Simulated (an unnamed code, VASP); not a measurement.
# Timings for CsScI4: r²SCAN

The system is a crystal of composition CsScI4. A relaxation of cell and atoms at the r²SCAN+rVV10 level (6 atoms, 4×4×4 k mesh) needed 66 min in VASP, with 1 MPI rank on an AMD EPYC (Zen 5).

Starting cell: 6 atoms, space group P4/mmm, edges of 5.633, 5.633 and 9.420 Å, angles of 90°, 49.81 Å³ per atom. Relaxation of cell and atoms, run with VASP 6.6.1. Settings: plane waves to 550 eV with PAW (Cs_sv, I, Sc_sv); a 4×4×4 k mesh; no spin polarisation. r²SCAN+rVV10 took 66 min with 1 MPI rank on an AMD EPYC (Zen 5). Result: relaxed volume 50.85 Å³/atom, gap 1.62 eV.

The time of r²SCAN+rVV10 includes a first relaxation with PBE, which took 25 min.

Starting cell: 6 atoms, space group P1, edges of 5.589, 5.671 and 9.402 Å, angles of 89.8°, 91.6° and 89.5°, 49.64 Å³ per atom. Relaxation of cell and atoms, computed with the unnamed code. Settings: plane waves to 420 eV with PAW; a 4×4×2 k mesh; no spin polarisation; PBEsol. Result: relaxed volume 46.99 Å³/atom, gap 1.41 eV.

Each step of the r²SCAN+rVV10 run was launched with `mpirun -np 1 vasp_std > vasp.out`.

Times are wall-clock times, each measured once on a shared host, where other jobs can slow it. The unnamed code was a development build of December 2026. Gaps are read on the k mesh, which can miss the band edges. Results belong to these settings; their convergence is not shown here.
